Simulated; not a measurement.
# The cost of calculations on Ba2ZnSb2

The system is a crystal of composition Ba2ZnSb2. A relaxation of cell and atoms at the r²SCAN+rVV10 level (5 atoms, 8×8×8 k mesh) took 3.6 min, on 2 threads of an Arm Neoverse V1. Every run below took under five minutes.

Starting cell: 5 atoms, space group I4/mmm, edges of 9.872 Å, angles of 154.5°, 154.5° and 36.4°, 35.74 Å³ per atom. Relaxation of cell and atoms, computed with an electronic-structure code. Settings: plane waves to 500 eV with PAW; an 8×8×8 k mesh; no spin polarisation. r²SCAN+rVV10 took 3.6 min on 2 threads of an Arm Neoverse V1. Result: relaxed volume 36.90 Å³/atom, no gap.

Another cell: 5 atoms, space group I4/mmm, edges of 9.325 Å, angles of 148.6°, 148.6° and 45.1°, 43.98 Å³ per atom. Single point with analysis of states, run with an electronic-structure code. Settings: plane waves to 420 eV with PAW; a 10×10×10 k mesh; no spin polarisation; started from an earlier run. PBE took 40 s on 1 thread of an Intel Xeon Platinum 8488C (Sapphire Rapids). Result: gap 0.29 eV.

The r²SCAN+rVV10 run was launched with `dft run input.yaml --threads 2 --pin off --max-ram 2211MiB --backend cpu --events-out ev --progress --plain --runs-dir out`.

Each time is the wall time of a single run on a host shared with other jobs, which makes it rough. The times of the program are those of a development build of December 2026. Gaps are read on the k mesh, which can miss the band edges. Results belong to these settings; their convergence is not shown here.
